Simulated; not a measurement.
# The cost of calculations on Sn3O4

Sn3O4 has 7 atoms, and is taken here with a charge of +1 and with spin multiplicity 2. A run at the CCSD(T)/def2-SVP level (134 basis functions) needed 4.1 min, on 4 threads of an Arm Neoverse V1, building on an earlier run. Every run below took under five minutes.

Neighbour distances: Sn–O 1.95 to 2.43 Å, O–O 1.34 Å. Single points, run with an electronic-structure code. Settings: unrestricted; no search from other starts. Each run used 4 threads of an Arm Neoverse V1.

| Method | Basis | Energy (hartree) | Correlation energy (hartree) | Wall time | Notes |
| --- | --- | --- | --- | --- | --- |
| PBE-D4 | def2-TZVP (274 functions) | −943.49392 | – | 7.5 s | core potential; started from an earlier run |
| B97M-V | def2-TZVP (274 functions) | −943.67450 | – | 32 s | core potential; started from an earlier run |
| r²SCAN-D4 | def2-TZVP (274 functions) | −943.87195 | – | 21 s | core potential; started from an earlier run; also forces |
| HF | STO-3G (101 functions) | −18185.08431 | – | 11 s |  |
| BHLYP-D4 | def2-TZVP (274 functions) | −943.41716 | – | 88 s | core potential; started from an earlier run |
| HSE06-D4 | def2-TZVP (274 functions) | −943.45206 | – | 27 s | core potential; started from an earlier run |
| PBE0-D4 | def2-TZVP (274 functions) | −943.46885 | – | 22 s | core potential; started from an earlier run |
| MP2 | def2-TZVP (274 functions) | −941.29668 | −1.83130 | 27 s | 16 frozen orbitals; core potential; started from an earlier run |
| RPA@PBE | def2-TZVP (274 functions) | −941.93564 | −2.60479 | 30 s | 16 frozen orbitals; core potential; started from an earlier run |
| CCSD(T) | def2-SVP (134 functions) | −940.10624 | −1.04729 | 4.1 min | 16 frozen orbitals; core potential; started from an earlier run |

No ratio to PBE-D4/def2-TZVP is drawn for the higher levels, because of different settings or a start from an earlier run. ⟨S²⟩ of the unrestricted determinant reaches 1.68, against 0.75 for a pure spin state.

The CCSD(T)/def2-SVP run was launched with `dft run in.yaml --threads 4 --pin off --events-out ev --progress --plain --max-ram 4787MiB`.

Times are wall-clock times, each measured once on a shared host, where other jobs can slow it. The times of the program are those of a development build of December 2026. Results belong to these settings; their convergence is not shown here.
